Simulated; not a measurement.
Timings for C2H6Cl2O2Si: PBE, CCSD(T) and more

C2H6Cl2O2Si has 13 atoms, and is taken here with a charge of +1 and with spin multiplicity 2. A run at the CCSD(T)/def2-SVP level (140 basis functions) needed 3.4 min, on 4 threads of an Intel Xeon at 2.5 GHz, building on an earlier run.

Neighbour distances: Si–Cl 2.06 Å, Si–O 1.63 Å, C–O 1.42 Å, C–H 1.10 Å. Single points, computed with an electronic-structure code. Settings: unrestricted; no search from other starts. Each one ran with 4 threads of an Intel Xeon at 2.5 GHz.

Method      Basis                      Energy (hartree)  Correlation energy (hartree)  Wall time  Notes
PBE-D4      def2-TZVP (271 functions)  −1439.34045       –                             24 s       started from an earlier run
PBE0-D4     def2-TZVP (271 functions)  −1439.42961       –                             42 s
r²SCAN0-D4  def2-TZVP (271 functions)  −1439.85424       –                             2.1 min    started from an earlier run
CCSD(T)     def2-SVP (140 functions)   −1437.20386       −1.06771                      3.4 min    19 frozen orbitals; started from an earlier run

No ratio to PBE-D4/def2-TZVP is drawn for PBE0-D4/def2-TZVP, r²SCAN0-D4/def2-TZVP or CCSD(T)/def2-SVP, because of different settings or a start from an earlier run.

The CCSD(T)/def2-SVP run was launched with:
    dft run in.yaml --threads 4 --pin off --events-out ev --progress --plain --max-ram 4787MiB

Each time is the wall time of a single run on a host shared with other jobs, which makes it rough. The program was a development build of December 2026, and later builds may differ in speed. Results belong to these settings; their convergence is not shown here.
